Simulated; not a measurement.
# The cost of calculations on C2H2Se

C2H2Se has 5 atoms, and is taken here as neutral and with spin multiplicity 1. A run at the CCSD(T)/def2-TZVPP level (138 basis functions) took 33 s, on 2 threads of an Intel Xeon at 2.5 GHz. Every run below took under a minute.

Neighbour distances: C–Se 1.86 to 1.96 Å, C–C 1.46 Å, C–H 1.09 Å. Single points, run with an electronic-structure code. Settings: def2-TZVPP (138 functions). Each one ran with 2 threads of an Intel Xeon at 2.5 GHz.
- PBE-D4: 2.6 s; energy −2478.41285 hartree
- r²SCAN-D4: 5.0 s; energy −2478.80944 hartree
- B3LYP-D4: 3.3 s; energy −2478.90857 hartree
- PBE0-D4: 4.0 s; energy −2478.48838 hartree, HOMO–LUMO gap 4.28 eV
- ωB97M-V: 9.0 s; energy −2478.69818 hartree
- CCSD(T) (11 frozen orbitals): 33 s; energy −2477.26277 hartree, correlation energy −0.62502 hartree

At the same numerical settings on the same kind of machine, r²SCAN-D4 took about 1.9 times as long as PBE-D4, ωB97M-V about 3.4 times and CCSD(T) about 13 times.

The CCSD(T) run was launched with `dft run in.yaml --threads 2 --pin off --events-out ev --progress --plain --max-ram 4352MiB`.

Times are wall-clock times, each measured once on a shared host, where other jobs can slow it. The times of the program are those of a development build of December 2026. Unless noted, its times include a search for a lower state from other starts. Results belong to these settings; their convergence is not shown here.
